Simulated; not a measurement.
# HfIn14O24 at 3 levels of theory: results, times and hardware

The system is a supercell of composition HfIn14O24. A run at the HSE06 level (39 atoms, 1×1×1 shifted k mesh) finished in 95 s, on one NVIDIA H100 GPU and 2 threads of an AMD EPYC 7R13 (Zen 3), building on an earlier run. Every run below took under five minutes.

Cell: 39 atoms, edges of 8.910 Å, angles of 109.5°, 13.96 Å³ per atom. Single points with forces, computed with an electronic-structure code. Settings: a 1×1×1 shifted k mesh; spin-polarised; total moment held. Hardware for each run: one NVIDIA H100 GPU and 2 threads of an AMD EPYC 7R13 (Zen 3).

| Method | Basis | Gap (eV) | Largest force (eV/Å) | Net moment (μB) | Wall time | Notes |
| --- | --- | --- | --- | --- | --- | --- |
| PBE | PAW (an earlier set), 550 eV | 0.05 | 0.030 | 2.00 | 6.3 s |  |
| r²SCAN | PAW (an earlier set), 500 eV | 0.09 | 0.300 | 2.00 | 8.4 s |  |
| HSE06 | PAW (an earlier set), 420 eV | 0.66 | 1.416 | 2.00 | 95 s | started from an earlier run; also populations, field gradients and analysis of states |

No ratio to PBE is drawn for r²SCAN or HSE06, since the runs differ in settings. At one k point in this cell, the results of HSE06 may be off.

Times are wall-clock times, each measured once on a shared host, where other jobs can slow it. Other jobs may have used the GPU too. The program was a development build of December 2026, and later builds may differ in speed. With spin, its times can include a search for a lower state. Gaps lie between the cell's highest filled and lowest empty level on the k mesh. The 1×1×1 mesh is coarse, and a denser one would cost more. Results belong to these settings; their convergence is not shown here.
